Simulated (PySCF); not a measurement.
# C8H7N: results and run times by method

C8H7N (SMILES N#CC1=CCC=CC=C1) has 16 atoms, and is taken here as neutral and with spin multiplicity 1. A TDDFT calculation at the PBE0/def2-SVPD level (236 basis functions) took 46 s in PySCF, on 1 thread of an Intel Xeon Platinum 8488C (Sapphire Rapids). Every run below took under a minute.

Neighbour distances: C–N 1.15 Å, C–C 1.34 to 1.50 Å, C–H 1.08 to 1.09 Å. TDDFT calculations with polarisability and fields on a grid, computed with PySCF 2.14.0 (with in-house routines). Settings: def2-SVPD (236 functions); density fitting. Hardware for each run: 1 thread of an Intel Xeon Platinum 8488C (Sapphire Rapids).
- BP86 (1 singlet and 2 triplets): 57 s; lowest singlet excitation 4.29 eV, HOMO–LUMO gap 3.79 eV
- PBE0 (6 singlets and 2 triplets): 46 s; lowest singlet excitation 4.74 eV, HOMO–LUMO gap 5.65 eV

No ratio is drawn from the two times, since the runs differ in settings.

Each time is the wall time of a single run on a host shared with other jobs, which makes it rough. The results hold for the settings shown, and need not be converged.
